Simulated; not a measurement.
# The cost of calculations on CH3AlOSn

CH3AlOSn (SMILES [CH2]1[Al]2[O][SnH]12) has 7 atoms, and is taken here as neutral and with spin multiplicity 1. A run at the CCSD(T)/def2-SVP level (87 basis functions) finished in 12 s, on 1 thread of an Arm Neoverse V1. Every run below took under a minute.

Neighbour distances include: Al–Sn 2.77 Å, Sn–O 2.16 Å, Sn–C 2.34 Å, Al–O 1.68 Å. Single points, run with an electronic-structure code. Settings: core potential. Each run used 1 thread of an Arm Neoverse V1.

| Method | Basis | Energy (hartree) | Correlation energy (hartree) | Wall time | Notes |
| --- | --- | --- | --- | --- | --- |
| MP2 | def2-TZVPP (196 functions) | −570.58107 | −0.81592 | 13 s | 11 frozen orbitals |
| CCSD(T) | def2-SVP (87 functions) | −570.07946 | −0.55318 | 12 s | 11 frozen orbitals |

No ratio is drawn from the two times, since the runs differ in settings.

The CCSD(T)/def2-SVP run was launched with `dft run input.yaml --threads 1 --pin off --max-ram 2610MiB --events-out events.jsonl --progress --plain --runs-dir runs`.

Times are wall-clock times, each measured once on a host shared with other jobs, which makes it rough. The times of the program are those of a development build of December 2026. Unless noted, its times include a search for a lower state from other starts. The results hold for the settings shown, and need not be converged.
